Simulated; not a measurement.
Timings for CH8OSSi3: r²SCAN, CCSD(T) and more

CH8OSSi3 (SMILES O=C[SiH]([SiH3])[SiH2]S) has 14 atoms, and is taken here as neutral and with spin multiplicity 1. A run at the CCSD(T)/def2-SVP level (140 basis functions) finished in 9.6 s, on 2 threads of an Intel Xeon 6975P-C (Granite Rapids). Every run below took under a minute.

Neighbour distances include: Si–S 2.15 Å, Si–Si 2.34 to 2.35 Å, Si–C 1.94 Å, C–O 1.21 Å. Single points, computed with an electronic-structure code. Hardware for each run: 2 threads of an Intel Xeon 6975P-C (Granite Rapids).

Method   Basis                       Energy (hartree)  Correlation energy (hartree)  Wall time  Notes
MP2      def2-TZVPP (342 functions)  −1382.74726       −0.93816                      11 s       22 frozen orbitals
CCSD(T)  def2-SVP (140 functions)    −1382.07705       −0.84960                      9.6 s      22 frozen orbitals

No cost ratio is given, since the runs differ in settings.

Another geometry was used too. Neighbour distances include: Si–S 2.15 Å, Si–Si 2.33 Å, Si–C 1.92 Å, C–O 1.21 Å. Single point, computed with an electronic-structure code. Settings: def2-SVP (140 functions); no search from other starts. r²SCAN-D4 took 1.7 s on 2 threads of an Intel Xeon 6975P-C (Granite Rapids). Result: energy −1384.15704 hartree, HOMO–LUMO gap 3.18 eV.

The CCSD(T)/def2-SVP run was launched with:
    dft run input.yaml --threads 2 --pin off --max-ram 5220MiB --events-out events.jsonl --progress --plain --runs-dir runs

Each time is the wall time of a single run on a host shared with other jobs, which makes it rough. The times of the program are those of a development build of December 2026. Unless noted, its times include a search for a lower state from other starts. Results belong to these settings; their convergence is not shown here.
